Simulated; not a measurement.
CClGaN at 11 levels of theory: results, times and hardware

CClGaN has 4 atoms, and is taken here as neutral and with spin multiplicity 2. A run at the CCSD(T)/def2-SVP level (78 basis functions) needed 17 s, on 1 thread of an Arm Neoverse V2. Every run below took under a minute.

Neighbour distances: Ga–Cl 2.15 Å, Ga–C 1.97 Å, C–N 1.16 Å. Single points, computed with an electronic-structure code. Settings: def2-SVP (78 functions); unrestricted. Hardware for each run: 1 thread of an Arm Neoverse V2.

Method   Energy (hartree)  Correlation energy (hartree)  Wall time  Notes
PBE      −2476.86697       –                             2.6 s
SVWN5    −2472.16465       –                             1.3 s
r²SCAN   −2477.36716       –                             7.8 s
HF       −2474.63358       –                             4.5 s
B3LYP    −2477.51584       –                             4.2 s
PBE0-D4  −2476.94400       –                             3.9 s
ωB97M-V  −2477.31114       –                             16 s
B2PLYP   −2476.85567       –                             6.0 s      16 frozen orbitals
MP2      −2475.22343       −0.58985                      3.9 s      16 frozen orbitals
RPA@PBE  −2475.46952       −0.88806                      5.1 s      16 frozen orbitals
CCSD(T)  −2475.25327       −0.61969                      17 s       16 frozen orbitals

No ratio to PBE is drawn for the higher levels, because of different settings or searches for a lower state. MP2 gives 95 % of the correlation energy of CCSD(T).

The CCSD(T) run was launched with:
    dft run run.yaml --threads 1 --pin off --max-ram 3480MiB --events-out events.jsonl --progress --plain --runs-dir runs

Each time is the wall time of a single run on a host shared with other jobs, which makes it rough. The program was a development build of December 2026, and later builds may differ in speed. Unless noted, its times include a search for a lower state from other starts. The results hold for the settings shown, and need not be converged.
